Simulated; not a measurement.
# Timings for SnSiPH3: r²SCAN, CCSD(T) and more

SnSiPH3 (SMILES [SiH2]=[P]#[SnH]) has 6 atoms, and is taken here as neutral and with spin multiplicity 1. A run at the CCSD(T)/def2-TZVP level (142 basis functions) finished in 36 s, on 1 thread of an Intel Xeon Platinum 8259CL (Cascade Lake). Every run below took under a minute.

Neighbour distances: Sn–P 2.59 Å, Si–P 2.09 Å, Sn–H 1.79 Å, Si–H 1.49 Å. Single points, computed with an electronic-structure code. Settings: core potential. Hardware for each run: 1 thread of an Intel Xeon Platinum 8259CL (Cascade Lake).

| Method | Basis | Energy (hartree) | Correlation energy (hartree) | HOMO–LUMO gap (eV) | Dipole (D) | Wall time | Notes |
| --- | --- | --- | --- | --- | --- | --- | --- |
| PBE0 | def2-TZVPD (169 functions) | −846.69057 | – | 3.31 | 2.11 | 10 s | also forces |
| CCSD(T) | def2-TZVP (142 functions) | −845.37022 | −0.61794 | – | – | 36 s | 14 frozen orbitals |

No ratio is drawn from the two times, since the runs differ in settings.

Another geometry was used too. Neighbour distances: Sn–P 2.50 Å, Si–P 2.10 Å, Sn–H 1.82 Å, Si–H 1.46 to 1.48 Å. Single point, computed with an electronic-structure code. Settings: def2-SVP (77 functions); no search from other starts; core potential. r²SCAN-D4 took 2.4 s on 1 thread of an Intel Xeon Platinum 8259CL (Cascade Lake). Result: energy −846.73544 hartree, HOMO–LUMO gap 1.62 eV.

The CCSD(T)/def2-TZVP run was launched with `dft run input.yaml --threads 1 --pin off --max-ram 2610MiB --events-out events.jsonl --progress --plain --runs-dir runs`.

Times are wall-clock times, each measured once on a host shared with other jobs, which makes it rough. The program was a development build of December 2026, and later builds may differ in speed. Unless noted, its times include a search for a lower state from other starts. Results belong to these settings; their convergence is not shown here.
